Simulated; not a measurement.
# Timings for C2H5CaClSi: HF and r²SCAN

C2H5CaClSi has 10 atoms, and is taken here as neutral and with spin multiplicity 1. A run at the r²SCAN-D4/def2-SVP level (113 basis functions) took 2.3 s, on 2 threads of an Arm Neoverse V2. Every run below took under ten seconds.

Neighbour distances include: Ca–Cl 2.38 Å, Ca–Si 2.69 Å, Si–C 1.77 Å, C–C 1.51 Å. Single points, computed with an electronic-structure code. Each run used 2 threads of an Arm Neoverse V2.

| Method | Basis | Energy (hartree) | Wall time | Notes |
| --- | --- | --- | --- | --- |
| r²SCAN-D4 | def2-SVP (113 functions) | −1506.01884 | 2.3 s | no search from other starts |
| HF | STO-3G (46 functions) | −1487.83208 | 0.18 s |  |

No ratio is drawn from the two times, since the runs differ in settings.

The r²SCAN-D4/def2-SVP run was launched with `dft run input.yaml --threads 2 --pin off --max-ram 4350MiB --events-out events.jsonl --progress --plain --runs-dir runs`.

Each time is the wall time of a single run on a host shared with other jobs, which makes it rough. The program was a development build of December 2026, and later builds may differ in speed. Unless noted, its times include a search for a lower state from other starts. The results hold for the settings shown, and need not be converged.
